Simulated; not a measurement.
# What PBE and r²SCAN cost for NbFeO4

The system is a crystal of composition NbFeO4. A run at the r²SCAN level (12 atoms, 5×4×5 k mesh) needed 14 s, on 4 threads of an Intel Xeon Platinum 8488C (Sapphire Rapids).

Cell: 12 atoms, space group P2/c, edges of 4.637, 5.607 and 4.992 Å, angles of 90°, 90.1° and 90°, 10.82 Å³ per atom. Single points with forces and stress, run with an electronic-structure code. Settings: a 5×4×5 k mesh; no spin polarisation. Each one ran with 4 threads of an Intel Xeon Platinum 8488C (Sapphire Rapids).

| Method | Basis | Gap (eV) | Pressure (GPa) | Largest force (eV/Å) | Wall time |
| --- | --- | --- | --- | --- | --- |
| PBE | PAW (an earlier set), 420 eV | none | −5.1 | 2.079 | 6.3 s |
| r²SCAN | PAW (an earlier set), 500 eV | none | −10.3 | 1.852 | 14 s |

No ratio is drawn from the two times, since the runs differ in settings. The forces show that the atoms are well away from equilibrium.

The r²SCAN run was launched with `dft run input.yaml --threads 4 --pin off --max-ram 10240MiB --backend cpu --events-out ev --progress --plain --runs-dir out`.

Each time is the wall time of a single run on a host shared with other jobs, which makes it rough. The program was a development build of December 2026, and later builds may differ in speed. Results belong to these settings; their convergence is not shown here.
